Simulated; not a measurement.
# C2H9NO3Si: results and run times by method

C2H9NO3Si has 16 atoms, and is taken here as neutral and with spin multiplicity 1. A run at the CCSD(T)/def2-TZVPP level (354 basis functions) took 23 s, on one NVIDIA H100 GPU and 1 thread of an AMD EPYC 7R13 (Zen 3). Every run below took under a minute.

Neighbour distances include: Si–O 1.65 to 1.66 Å, Si–N 1.70 Å, C–O 1.40 Å, O–H 0.96 Å. Single points, run with an electronic-structure code. Each one ran with one NVIDIA H100 GPU and 1 thread of an AMD EPYC 7R13 (Zen 3).

| Method | Basis | Energy (hartree) | Correlation energy (hartree) | Wall time | Notes |
| --- | --- | --- | --- | --- | --- |
| PBE | def2-TZVP (277 functions) | −651.30646 | – | 4.9 s | unrestricted |
| r²SCAN | def2-TZVP (277 functions) | −651.66570 | – | 6.0 s | unrestricted |
| HF | def2-SVP (147 functions) | −648.74058 | – | 2.5 s | unrestricted |
| B3LYP | def2-TZVP (277 functions) | −651.90740 | – | 7.0 s | unrestricted |
| PBE0 | def2-TZVP (277 functions) | −651.35358 | – | 9.5 s | unrestricted |
| ωB97M-V | def2-TZVP (277 functions) | −651.73175 | – | 18 s | unrestricted |
| B2PLYP | def2-TZVP (277 functions) | −651.49363 | – | 9.5 s | 11 frozen orbitals; unrestricted |
| MP2 | def2-QZVPP (682 functions) | −650.82275 | −1.49590 | 8.5 s | 11 frozen orbitals |
| CCSD(T) | def2-TZVPP (354 functions) | −650.78376 | −1.48439 | 23 s | 11 frozen orbitals |

No ratio to PBE/def2-TZVP is drawn for the higher levels, because of different settings or searches for a lower state.

The CCSD(T)/def2-TZVPP run was launched with `dft run in.yaml --threads 1 --pin off --events-out ev --progress --plain --max-ram 16896MiB --backend cuda --devices 0, --max-vram 18GiB`.

Each time is the wall time of a single run on a shared host, where other jobs can slow it. Other jobs may have used the GPU too. The times of the program are those of a development build of December 2026. Unless noted, its times include a search for a lower state from other starts. The results hold for the settings shown, and need not be converged.
